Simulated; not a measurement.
# C2H3ClO2 at 11 levels of theory: results, times and hardware

C2H3ClO2 (SMILES OC(O)=CCl) has 8 atoms, and is taken here as neutral and with spin multiplicity 1. A run at the CCSD(T)/def2-TZVPP level (208 basis functions) needed 2.1 min, on 2 threads of an Arm Neoverse V2.

Neighbour distances include: C–Cl 1.73 Å, C–O 1.34 Å, C–C 1.33 Å, O–H 0.96 to 0.97 Å. Single points, computed with an electronic-structure code. Hardware for each run: 2 threads of an Arm Neoverse V2.

| Method | Basis | Energy (hartree) | Correlation energy (hartree) | HOMO–LUMO gap (eV) | Dipole (D) | Wall time | Notes |
| --- | --- | --- | --- | --- | --- | --- | --- |
| BLYP-D4 | def2-TZVPP (208 functions) | −688.71430 | – | 4.62 | – | 2.5 s |  |
| revPBE-D4 | def2-TZVPP (208 functions) | −688.62478 | – | 4.72 | – | 2.2 s |  |
| B97M-V | def2-TZVPP (208 functions) | −688.59244 | – | 5.32 | – | 10 s |  |
| r²SCAN-D4 | def2-TZVPP (208 functions) | −688.61112 | – | 5.36 | 1.60 | 6.0 s | also forces |
| HSE06-D4 | def2-TZVPP (208 functions) | −688.34290 | – | 6.20 | – | 3.5 s |  |
| PBE0-D4 | def2-TZVPP (208 functions) | −688.36165 | – | 6.98 | – | 3.2 s |  |
| r²SCANh-D4 | def2-TZVPP (208 functions) | −688.59578 | – | 6.21 | – | 6.0 s |  |
| PBE-QIDH | def2-TZVPP (208 functions) | −688.23674 | – | – | – | 6.0 s | 9 frozen orbitals |
| MP2 | def2-QZVPP (388 functions) | −687.87660 | −1.06020 | – | – | 22 s | 9 frozen orbitals |
| RPA@PBE | def2-TZVPP (208 functions) | −688.26243 | −1.52653 | – | – | 6.0 s | 9 frozen orbitals |
| CCSD(T) | def2-TZVPP (208 functions) | −687.84262 | −1.04947 | – | – | 2.1 min | 9 frozen orbitals |

At the same numerical settings on the same kind of machine, PBE-QIDH/def2-TZVPP took about 2.4 times as long as BLYP-D4/def2-TZVPP, RPA@PBE/def2-TZVPP about 2.4 times and CCSD(T)/def2-TZVPP about 50 times. No ratio to BLYP-D4/def2-TZVPP is drawn for r²SCAN-D4/def2-TZVPP or MP2/def2-QZVPP, since the runs differ in settings.

The CCSD(T)/def2-TZVPP run was launched with `dft run in.yaml --threads 2 --pin off --events-out ev --progress --plain --max-ram 4352MiB`.

Times are wall-clock times, each measured once on a host shared with other jobs, which makes it rough. The program was a development build of December 2026, and later builds may differ in speed. Unless noted, its times include a search for a lower state from other starts. Results belong to these settings; their convergence is not shown here.
